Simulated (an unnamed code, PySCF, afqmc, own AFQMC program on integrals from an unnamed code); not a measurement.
What PBE and CCSD(T) cost for SiI3

SiI3 (SMILES I[Si](I)I) has 4 atoms, and is taken here as neutral and with spin multiplicity 2. A run at the CCSD(T)/def2-TZVPP level (192 basis functions) finished in 19 s in the unnamed code, on one NVIDIA H100 GPU and 2 threads of an AMD EPYC 7R13 (Zen 3).

Neighbour distances: Si–I 2.44 Å. Single points, run with the unnamed code. Settings: unrestricted; core potential.

Method     Basis                       Energy (hartree)  Correlation energy (hartree)  Dipole (D)  Wall time  Hardware                                            Notes
BLYP-D4    def2-TZVPP (192 functions)  −1182.56969       –                             –           8.0 s      2 threads, AMD EPYC 7R13 (Zen 3)
revPBE-D4  def2-TZVPP (192 functions)  −1182.80081       –                             –           4.0 s      2 threads, AMD EPYC 7R13 (Zen 3)
B97M-V     def2-TZVPP (192 functions)  −1182.59303       –                             –           19 s       2 threads, AMD EPYC 7R13 (Zen 3)
r²SCAN-D4  def2-TZVPP (192 functions)  −1183.04679       –                             0.12        10 s       2 threads, AMD EPYC 7R13 (Zen 3)                    also forces
HSE06-D4   def2-TZVPP (192 functions)  −1182.63820       –                             –           9.5 s      2 threads, AMD EPYC 7R13 (Zen 3)
LC-ωPBE    def2-TZVPP (192 functions)  −1182.72048       –                             –           6.0 s      2 threads, AMD EPYC 7R13 (Zen 3)
PBE0-D4    def2-TZVPP (192 functions)  −1182.64879       –                             –           8.5 s      2 threads, AMD EPYC 7R13 (Zen 3)
PBE-QIDH   def2-TZVPP (192 functions)  −1182.09342       –                             –           14 s       2 threads, AMD EPYC 7R13 (Zen 3)                    17 frozen orbitals
MP2        def2-QZVPP (316 functions)  −1181.13694       −2.10525                      –           6.5 s      1 × NVIDIA H100 + 2 threads, AMD EPYC 7R13 (Zen 3)  17 frozen orbitals
RPA@PBE    def2-TZVPP (192 functions)  −1180.96717       −1.99991                      –           12 s       2 threads, AMD EPYC 7R13 (Zen 3)                    17 frozen orbitals
CCSD(T)    def2-TZVPP (192 functions)  −1180.55383       −1.53429                      –           19 s       1 × NVIDIA H100 + 2 threads, AMD EPYC 7R13 (Zen 3)  17 frozen orbitals

No ratio to BLYP-D4/def2-TZVPP is drawn for the higher levels, because of different hardware or settings or searches for a lower state.

Another geometry was used too. Neighbour distances: Si–I 2.46 Å. Single point, run with afqmc (an in-house AFQMC program). Settings: def2-SVP (96 functions); unrestricted; 25 correlated electrons; integrals made beforehand. AFQMC/CISD (phaseless, with the CISD trial state; statistical error 0.29 millihartree) result: energy −1179.29439 hartree.

The geometry is the same as just above. Single points, computed with the unnamed code. Settings: def2-TZVP (187 functions); unrestricted; core potential. Hardware for each run: one NVIDIA H100 GPU and 1 thread of an AMD EPYC 7R13 (Zen 3).

Method  Energy (hartree)  Wall time  Notes
PBE     −1182.53972       9.5 s
r²SCAN  −1183.04481       9.0 s
B2PLYP  −1181.76842       7.0 s      32 frozen orbitals

No ratio to PBE is drawn for r²SCAN or B2PLYP, because of searches for a lower state.

Neighbour distances: Si–I 2.44 Å. Single points, computed with PySCF 2.14.0. Settings: unrestricted; density fitting; core potential. Hardware for each run: 2 threads of an Arm Neoverse V1.

Method     Basis                       Energy (hartree)  Correlation energy (hartree)  Dipole (D)  Notes
PBE-D4     def2-TZVPP (192 functions)  −1182.54940       –                             0.04
r²SCAN-D4  def2-TZVPP (192 functions)  −1183.04676       –                             0.12
B3LYP-D4   def2-TZVPP (192 functions)  −1183.03136       –                             0.18
PBE-QIDH   def2-TZVPP (192 functions)  −1182.09336       –                             –           17 frozen orbitals
MP2        def2-TZVPP (192 functions)  −1180.60135       −1.58190                      –           17 frozen orbitals
CCSD(T)    def2-SVP (96 functions)     −1179.35081       −0.46696                      –           17 frozen orbitals

The CCSD(T)/def2-TZVPP run was launched with:
    dft run in.yaml --threads 2 --pin off --events-out ev --progress --plain --max-ram 20480MiB --backend cuda --devices 0, --max-vram 18GiB

Each time is the wall time of a single run on a host shared with other jobs, which makes it rough. Other jobs may have used the GPU too. The unnamed code was a development build of December 2026, and later builds may differ in speed. Unless noted, its times include a search for a lower state from other starts. Results belong to these settings; their convergence is not shown here.
